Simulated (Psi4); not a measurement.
# Timings for SiPH3Cl: PBE, B2PLYP and more

SiPH3Cl (SMILES [PH][SiH2]Cl) has 6 atoms, and is taken here as neutral and with spin multiplicity 2. A run at the B2PLYP/aug-cc-pVDZ level (108 basis functions) finished in 50 s in Psi4, on 1 thread of an Intel Xeon Platinum 8488C (Sapphire Rapids). Every run below took under a minute.

Neighbour distances: Si–Cl 2.03 Å, Si–P 2.23 Å, P–H 1.39 Å, Si–H 1.46 Å. Single points, computed with Psi4 1.11.

| Method | Basis | Energy (hartree) | Correlation energy (hartree) | Dipole (D) | Wall time | Hardware | Notes |
| --- | --- | --- | --- | --- | --- | --- | --- |
| PBE | 6-311G** (96 functions) | −1092.37685 | – | 1.18 | 24 s | 1 thread, Intel Xeon Platinum 8488C (Sapphire Rapids) | unrestricted; also forces |
| TPSS | def2-SVP (69 functions) | −1092.58606 | – | 0.92 | 41 s | 1 thread, Intel Xeon Platinum 8488C (Sapphire Rapids) | unrestricted; also forces |
| HF | def2-TZVP (129 functions) | −1090.98619 | – | 1.04 | 4.5 s | 1 thread, Intel Xeon Platinum 8488C (Sapphire Rapids) | unrestricted; density fitting; also forces |
| B3LYP | 6-31G* (63 functions) | −1092.85635 | – | 1.21 | 14 s | 1 thread, Intel Xeon Platinum 8488C (Sapphire Rapids) | unrestricted; Cartesian functions |
| PBE0 | def2-SVP (69 functions) | −1092.10947 | – | 0.98 | 19 s | 1 thread, Intel Xeon Platinum 8488C (Sapphire Rapids) | unrestricted; also forces |
| PBE0-1/3 | jun-cc-pVTZ (171 functions) | −1092.54056 | – | 0.98 | 26 s | 1 thread, Intel Xeon Platinum 8488C (Sapphire Rapids) | unrestricted; density fitting; also forces |
| B2PLYP | aug-cc-pVDZ (108 functions) | −1092.46096 | – | – | 50 s | 1 thread, Intel Xeon Platinum 8488C (Sapphire Rapids) | 15 frozen orbitals; unrestricted; density fitting for correlation |
| MP2 | LANL2DZ (30 functions) | −26.61910 | −0.11649 | – | 1.7 s | 1 thread, AMD EPYC 9R45 (Zen 5) | no frozen orbitals; restricted open-shell; fitted SCF; core potential; Cartesian functions |

No ratio to PBE/6-311G** is drawn for the higher levels, since the runs differ in hardware or settings.

The B2PLYP/aug-cc-pVDZ run was launched with `python run.py`.

Times are wall-clock times, each measured once on a shared host, where other jobs can slow it. The results hold for the settings shown, and need not be converged.
